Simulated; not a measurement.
# Timings for Rb2Ni3S4: PBE, r²SCAN and more

The system is a crystal of composition Rb2Ni3S4. A relaxation of cell and atoms at the r²SCAN level (9 atoms, 6×6×6 k mesh) finished in 3.3 min, on 2 threads of an Intel Xeon at 2.7 GHz. Every run below took under five minutes.

Starting cell: 9 atoms, space group Fmmm, edges of 8.486, 7.478 and 5.769 Å, angles of 78.5°, 59.7° and 41.8°, 22.26 Å³ per atom. Relaxations of cell and atoms, computed with an electronic-structure code. Settings: a 6×6×6 k mesh; no spin polarisation.
- PBE (plane waves to 420 eV with PAW): 3.0 min on 1 thread of an Arm Neoverse V2; relaxed volume 23.37 Å³/atom, gap 0.81 eV
- PBEsol (plane waves to 420 eV with PAW; also fields on a grid): 69 s on 2 threads of an Intel Xeon Platinum 8488C (Sapphire Rapids); relaxed volume 21.64 Å³/atom, gap 0.78 eV
- r²SCAN (plane waves to 500 eV with PAW): 3.3 min on 2 threads of an Intel Xeon at 2.7 GHz; relaxed volume 22.33 Å³/atom, gap 1.06 eV

No ratio to PBE is drawn for r²SCAN, since the runs differ in hardware and settings.

The r²SCAN run was launched with `dft run input.yaml --threads 2 --pin off --max-ram 5120MiB --backend cpu --events-out ev --progress --plain --runs-dir out`.

Times are wall-clock times, each measured once on a shared host, where other jobs can slow it. The times of the program are those of a development build of December 2026. Gaps are read on the k mesh, which can miss the band edges. The results hold for the settings shown, and need not be converged.
